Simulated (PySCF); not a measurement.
# How long does B3LYP take for C6H12ClFO?

C6H12ClFO (SMILES CC(C)OC(C)C(F)Cl) has 21 atoms, and is taken here as neutral and with spin multiplicity 1. An NMR calculation at the B3LYP/pcSseg-1 level (220 basis functions) took 37 s in PySCF, on 1 thread of an Intel Xeon Platinum 8488C (Sapphire Rapids). Every run below took under a minute.

Neighbour distances include: C–Cl 1.79 Å, C–F 1.35 Å, C–O 1.40 to 1.42 Å, C–C 1.51 to 1.52 Å. NMR calculations, computed with PySCF 2.14.0 (with in-house routines). Settings: pcSseg-1 (220 functions); density fitting. Hardware for each run: 1 thread of an Intel Xeon Platinum 8488C (Sapphire Rapids).

| Method | Mean C shielding (ppm) | Mean H shielding (ppm) | HOMO–LUMO gap (eV) | Wall time | Notes |
| --- | --- | --- | --- | --- | --- |
| B3LYP | 122.6 | 29.52 | 7.88 | 37 s |  |
| PBE0 | 129.5 | 29.32 | 8.38 | 38 s | continuum solvent, dimethylsulfoxide |

No cost ratio is given, since the runs differ in settings.

Times are wall-clock times, each measured once on a shared host, where other jobs can slow it. The results hold for the settings shown, and need not be converged.
